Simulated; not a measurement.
# How long does r²SCAN take for In2SiH4?

In2SiH4 has 7 atoms, and is taken here as neutral and with spin multiplicity 1. A run at the r²SCAN-D4/def2-SVP level (90 basis functions) took 0.92 s, on 2 threads of an Intel Xeon 6975P-C (Granite Rapids). Every run below took under ten seconds.

Neighbour distances: In–In 3.14 Å, In–Si 2.74 Å, Si–H 1.49 to 1.50 Å. No bond of normal length joins In2SiH3 and H, which come within 2.22 Å. Single points, run with an electronic-structure code. Each run used 2 threads of an Intel Xeon 6975P-C (Granite Rapids).
- r²SCAN-D4 (def2-SVP, 90 functions; no search from other starts; core potential): 0.92 s; energy −672.15541 hartree, HOMO–LUMO gap 1.96 eV
- HF (STO-3G, 67 functions): 0.62 s; energy −11653.54226 hartree

No ratio is drawn from the two times, since the runs differ in settings.

The r²SCAN-D4/def2-SVP run was launched with `dft run input.yaml --threads 2 --pin off --max-ram 4350MiB --events-out events.jsonl --progress --plain --runs-dir runs`.

Times are wall-clock times, each measured once on a host shared with other jobs, which makes it rough. The times of the program are those of a development build of December 2026. Unless noted, its times include a search for a lower state from other starts. The results hold for the settings shown, and need not be converged.
